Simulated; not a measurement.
# The cost of calculations on LiCuCO3

The system is a crystal of composition LiCuCO3. A run at the r²SCAN level (18 atoms, 4×4×8 k mesh) finished in 60 s, on 1 thread of an Intel Xeon Platinum 8488C (Sapphire Rapids). Every run below took under five minutes.

Cell: 18 atoms, space group P-6, edges of 8.297, 8.297 and 3.054 Å, angles of 90°, 90° and 120°, 10.12 Å³ per atom. Single points with forces, stress, populations and field gradients, computed with an electronic-structure code. Settings: a 4×4×8 k mesh; no spin polarisation. Each run used 1 thread of an Intel Xeon Platinum 8488C (Sapphire Rapids).
- PBE (plane waves to 420 eV with PAW; also fields on a grid): 34 s; gap 1.45 eV, pressure −0.5 GPa, largest force 0.222 eV/Å
- PBEsol (plane waves to 420 eV with PAW): 31 s; gap 1.38 eV, pressure −5.1 GPa, largest force 0.401 eV/Å
- r²SCAN (plane waves to 500 eV with PAW): 60 s; gap 1.73 eV, pressure −5.2 GPa, largest force 0.672 eV/Å

No ratio to PBE is drawn for r²SCAN, since the runs differ in settings.

The r²SCAN run was launched with `dft run input.yaml --threads 1 --pin off --max-ram 2560MiB --backend cpu --events-out ev --progress --plain --runs-dir out`.

Each time is the wall time of a single run on a shared host, where other jobs can slow it. The times of the program are those of a development build of December 2026. Gaps are read on the k mesh, which can miss the band edges. The results hold for the settings shown, and need not be converged.
